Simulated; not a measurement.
# Cd2Te: results and run times by method

Cd2Te has 3 atoms, and is taken here as neutral and with spin multiplicity 1. A run at the CCSD(T)/def2-TZVPP level (162 basis functions) finished in 80 s, on 4 threads of an Arm Neoverse V1, building on an earlier run. Every run below took under five minutes.

Neighbour distances: Cd–Te 2.79 Å, Cd–Cd 2.80 Å. Single points, computed with an electronic-structure code. Settings: no search from other starts; core potential; started from an earlier run. Each run used 4 threads of an Arm Neoverse V1.

| Method | Basis | Energy (hartree) | Correlation energy (hartree) | HOMO–LUMO gap (eV) | Dipole (D) | Wall time | Notes |
| --- | --- | --- | --- | --- | --- | --- | --- |
| PBE-D4 | def2-TZVP (130 functions) | −603.59699 | – | 0.25 | 2.33 | 1.4 s | also forces |
| B97M-V | def2-TZVP (130 functions) | −603.56629 | – | 0.44 | – | 6.0 s |  |
| r²SCAN-D4 | def2-TZVP (130 functions) | −603.80291 | – | 0.37 | – | 3.0 s |  |
| PBE0-D4 | def2-TZVP (130 functions) | −603.58506 | – | 1.49 | – | 2.0 s |  |
| B2PLYP | def2-TZVP (130 functions) | −603.11952 | – | – | – | 3.5 s | 4 frozen orbitals |
| CCSD(T) | def2-TZVPP (162 functions) | −602.59682 | −1.84834 | – | – | 80 s | 4 frozen orbitals |

No ratio to PBE-D4/def2-TZVP is drawn for the higher levels, since the runs differ in settings.

The CCSD(T)/def2-TZVPP run was launched with `dft run in.yaml --threads 4 --pin off --events-out ev --progress --plain --max-ram 3916MiB`.

Each time is the wall time of a single run on a host shared with other jobs, which makes it rough. The times of the program are those of a development build of December 2026. The results hold for the settings shown, and need not be converged.
